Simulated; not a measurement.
# SiH5Br: results and run times by method

SiH5Br (SMILES Br.[SiH4]) has 7 atoms, and is taken here as neutral and with spin multiplicity 1. A run at the CCSD(T)/def2-TZVPPD level (190 basis functions) took 57 s, on 2 threads of an Arm Neoverse V1. Every run below took under a minute.

Neighbour distances: Br–H 1.42 Å, Si–H 1.48 to 1.49 Å. No bond of normal length joins HBr and SiH4, which come within 3.02 Å. Single points, computed with an electronic-structure code. Hardware for each run: 2 threads of an Arm Neoverse V1.

| Method | Basis | Energy (hartree) | Correlation energy (hartree) | HOMO–LUMO gap (eV) | Wall time | Notes |
| --- | --- | --- | --- | --- | --- | --- |
| PBE-D4 | def2-TZVPPD (190 functions) | −2866.09499 | – | – | 2.0 s |  |
| revPBE-D4 | def2-TZVPPD (190 functions) | −2866.37283 | – | – | 2.1 s |  |
| B97M-V | def2-TZVPPD (190 functions) | −2866.10877 | – | – | 9.5 s |  |
| r²SCAN-D4 | def2-TZVPPD (190 functions) | −2866.59823 | – | – | 3.9 s |  |
| HF | STO-3G (32 functions) | −2833.13687 | – | – | 0.10 s |  |
| B3LYP-D4 | def2-TZVPPD (190 functions) | −2866.71213 | – | – | 3.4 s |  |
| HSE06-D4 | def2-TZVPPD (190 functions) | −2866.21621 | – | – | 3.7 s |  |
| PBE0-D4 | def2-TZVPPD (190 functions) | −2866.21953 | – | 8.22 | 3.0 s |  |
| B2PLYP | def2-TZVPPD (190 functions) | −2866.13552 | – | – | 5.5 s | 14 frozen orbitals |
| MP2 | def2-QZVPPD (339 functions) | −2865.08143 | −0.76307 | – | 15 s | 14 frozen orbitals |
| CCSD(T) | def2-TZVPPD (190 functions) | −2864.74885 | −0.48894 | – | 57 s | 14 frozen orbitals |

On like hardware and at like settings, PBE0-D4/def2-TZVPPD took about 1.4 times as long as PBE-D4/def2-TZVPPD, B2PLYP/def2-TZVPPD about 2.7 times and CCSD(T)/def2-TZVPPD about 28 times. No ratio to PBE-D4/def2-TZVPPD is drawn for MP2/def2-QZVPPD, since the runs differ in settings.

The CCSD(T)/def2-TZVPPD run was launched with `dft run in.yaml --threads 2 --pin off --events-out ev --progress --plain --max-ram 5222MiB`.

Times are wall-clock times, each measured once on a host shared with other jobs, which makes it rough. The program was a development build of December 2026, and later builds may differ in speed. Unless noted, its times include a search for a lower state from other starts. The results hold for the settings shown, and need not be converged.
